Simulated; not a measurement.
# How long does CCSD(T) take for Ta2O4?

Ta2O4 has 6 atoms, and is taken here with a charge of +1 and with spin multiplicity 2. A run at the CCSD(T)/def2-SVP level (120 basis functions) took 2.8 min, on 4 threads of an Arm Neoverse V2, building on an earlier run. Every run below took under five minutes.

Neighbour distances: Ta–Ta 2.79 Å, Ta–O 1.70 to 2.04 Å, O–O 1.45 Å. Single points, computed with an electronic-structure code. Settings: unrestricted; no search from other starts; core potential; started from an earlier run. Each one ran with 4 threads of an Arm Neoverse V2.

| Method | Basis | Energy (hartree) | Correlation energy (hartree) | Wall time | Notes |
| --- | --- | --- | --- | --- | --- |
| PBE-D4 | def2-TZVP (204 functions) | −414.63003 | – | 6.5 s | also forces |
| revPBE-D4 | def2-TZVP (204 functions) | −414.90606 | – | 5.5 s |  |
| r²SCAN-D4 | def2-TZVP (204 functions) | −414.75706 | – | 29 s |  |
| HSE06-D4 | def2-TZVP (204 functions) | −414.46802 | – | 10 s |  |
| PBE0-D4 | def2-TZVP (204 functions) | −414.48067 | – | 12 s |  |
| CCSD(T) | def2-SVP (120 functions) | −412.99706 | −1.33231 | 2.8 min | 4 frozen orbitals |

No ratio to PBE-D4/def2-TZVP is drawn for the higher levels, since the runs differ in settings. ⟨S²⟩ of the unrestricted determinant reaches 1.32, against 0.75 for a pure spin state. The T1 diagnostic reaches 0.060, so coupled cluster is less dependable here than usual.

The CCSD(T)/def2-SVP run was launched with `dft run in.yaml --threads 4 --pin off --events-out ev --progress --plain --max-ram 4787MiB`.

Times are wall-clock times, each measured once on a host shared with other jobs, which makes it rough. The times of the program are those of a development build of December 2026. Results belong to these settings; their convergence is not shown here.
